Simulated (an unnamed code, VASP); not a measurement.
# Ir: results and run times by method

The system is a crystal of composition Ir. A run at the HSE06 level (1 atom, 10×10×10 k mesh) needed 60 min in VASP, with 1 MPI rank on an Intel Xeon Platinum 8488C (Sapphire Rapids).

Cell: 1 atom, space group Im-3m, edges of 2.667 Å, angles of 109.5°, 14.60 Å³ per atom. Single points, computed with VASP 6.6.1. Settings: plane waves to 520 eV with PAW (Ir); no spin polarisation.

| Method | k mesh | Gap (eV) | Pressure (GPa) | Wall time | Hardware | Notes |
| --- | --- | --- | --- | --- | --- | --- |
| PBE | 19×19×19 | none | 10.7 | 40 s | 1 MPI rank, Intel Xeon Platinum 8259CL (Cascade Lake) | also fields on a grid |
| r²SCAN | 20×20×20 | none | 5.2 | 96 s | 1 MPI rank, AMD EPYC 7R13 (Zen 3) |  |
| HSE06 | 10×10×10 | none | −0.2 | 60 min | 1 MPI rank, Intel Xeon Platinum 8488C (Sapphire Rapids) | PRECFOCK = Fast; also fields on a grid |

No ratio to PBE is drawn for r²SCAN or HSE06, since the runs differ in hardware and settings. The time of HSE06 includes a first step with PBE, which took 6.0 s.

Starting cell: 2 atoms, space group P6_3/mmc, edges of 2.715, 2.715 and 4.433 Å, angles of 90°, 90° and 120°, 14.15 Å³ per atom. Relaxations of cell and atoms, computed with the unnamed code. Settings: a 13×13×7 k mesh; no spin polarisation.

| Method | Basis | Relaxed volume (Å³/atom) | Gap (eV) |
| --- | --- | --- | --- |
| RPBE | PAW (another set), 420 eV | 14.76 | none |
| r²SCAN | PAW (another set), 500 eV | 14.28 | none |

Each step of the HSE06 run was launched with `mpirun -np 1 vasp_std > vasp.out`.

Times are wall-clock times, each measured once on a shared host, where other jobs can slow it. The unnamed code was a development build of December 2026. The results hold for the settings shown, and need not be converged.
